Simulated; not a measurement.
# How long does CCSDT(Q) take for GeNHO?

GeNHO has 4 atoms, and is taken here with a charge of +1 and with spin multiplicity 2. A run at the CCSDT(Q)/cc-pVDZ level (60 basis functions) took 4.5 min, on 1 thread of an Arm Neoverse V1. Every run below took under five minutes.

Neighbour distances: Ge–O 1.75 Å, Ge–N 1.64 Å, O–H 0.96 Å. Single points, run with an electronic-structure code. Settings: cc-pVDZ (60 functions). Each run used 1 thread of an Arm Neoverse V1.

| Method | Energy (hartree) | Correlation energy (hartree) | Wall time | Notes |
| --- | --- | --- | --- | --- |
| PBE | −2206.65029 | – | 3.6 s | unrestricted |
| revPBE | −2206.90986 | – | 3.9 s | unrestricted |
| r²SCAN | −2207.01907 | – | 18 s | unrestricted; also forces |
| HF | −2204.79996 | – | 6.0 s | unrestricted |
| B3LYP | −2207.13436 | – | 6.5 s | unrestricted |
| PBE0 | −2206.68549 | – | 7.5 s | unrestricted; also forces |
| ωB97M-V | −2206.93768 | – | 31 s | unrestricted; also forces |
| PBE-QIDH | −2206.24496 | – | 11 s | 16 frozen orbitals; unrestricted |
| RPA@PBE | −2205.39302 | −0.65467 | 6.0 s | 16 frozen orbitals; unrestricted |
| CCSD(T) | −2205.23582 | −0.44447 | 66 s | 16 frozen orbitals; restricted open-shell; also forces |
| CCSDT(Q) | −2205.24050 | −0.44052 | 4.5 min | 16 frozen orbitals; unrestricted |

No ratio to PBE is drawn for the higher levels, because of different settings or searches for a lower state. ⟨S²⟩ of the unrestricted determinant reaches 1.13, against 0.75 for a pure spin state. The T1 diagnostic reaches 0.068, so coupled cluster is less dependable here than usual.

The CCSDT(Q) run was launched with `dft run in.yaml --threads 1 --pin off --events-out ev --progress --plain --max-ram 2393MiB`.

Times are wall-clock times, each measured once on a host shared with other jobs, which makes it rough. The program was a development build of December 2026, and later builds may differ in speed. Unless noted, its times include a search for a lower state from other starts. Results belong to these settings; their convergence is not shown here.
